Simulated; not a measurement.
# C4H6F4N2Sn at 2 levels of theory: results, times and hardware

C4H6F4N2Sn has 17 atoms, and is taken here with a charge of +1 and with spin multiplicity 2. A run at the PBE0-D4/def2-TZVP level (396 basis functions) needed 1.7 min, on 4 threads of an AMD EPYC 9R14 (Zen 4).

Neighbour distances include: Sn–F 1.96 Å, Sn–N 2.33 Å, C–N 1.16 Å, C–C 1.45 Å. Single points, run with an electronic-structure code. Settings: def2-TZVP (396 functions); unrestricted; no search from other starts; core potential. Each run used 4 threads of an AMD EPYC 9R14 (Zen 4).

| Method | Energy (hartree) | Wall time | Notes |
| --- | --- | --- | --- |
| PBE-D4 | −878.55535 | 21 s | started from an earlier run |
| PBE0-D4 | −878.52187 | 1.7 min |  |

No ratio is drawn from the two times, since the runs differ in settings.

The PBE0-D4 run was launched with `dft run in.yaml --threads 4 --pin off --events-out ev --progress --plain --max-ram 6963MiB`.

Each time is the wall time of a single run on a shared host, where other jobs can slow it. The program was a development build of December 2026, and later builds may differ in speed. Results belong to these settings; their convergence is not shown here.
